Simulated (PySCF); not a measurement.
How long does PBE0 take for C5H6ClN?

C5H6ClN (SMILES CC(=CCl)CC#N) has 13 atoms, and is taken here as neutral and with spin multiplicity 1. An NMR calculation at the PBE0/pcSseg-1 level (156 basis functions) took 15 s in PySCF, on 1 thread of an Arm Neoverse V2. Every run below took under a minute.

Neighbour distances: C–Cl 1.72 Å, C–N 1.14 Å, C–C 1.33 to 1.51 Å, C–H 1.08 to 1.09 Å. NMR calculations, run with PySCF 2.14.0 (with in-house routines). Settings: density fitting. Each run used 1 thread of an Arm Neoverse V2.

Method  Basis                      Mean C shielding (ppm)  Mean H shielding (ppm)  HOMO–LUMO gap (eV)  Wall time  Notes
OPBE    pcSseg-1 (156 functions)   104.0                   28.39                   5.03                12 s       continuum solvent, chloroform
B97-2   def2-SVPD (195 functions)  113.5                   28.64                   6.77                21 s       continuum solvent, dimethylsulfoxide; also field gradients
PBE0    pcSseg-1 (156 functions)   99.8                    28.63                   7.09                15 s       also field gradients

No ratio to OPBE/pcSseg-1 is drawn for B97-2/def2-SVPD or PBE0/pcSseg-1, since the runs differ in settings.

Each time is the wall time of a single run on a host shared with other jobs, which makes it rough. Results belong to these settings; their convergence is not shown here.
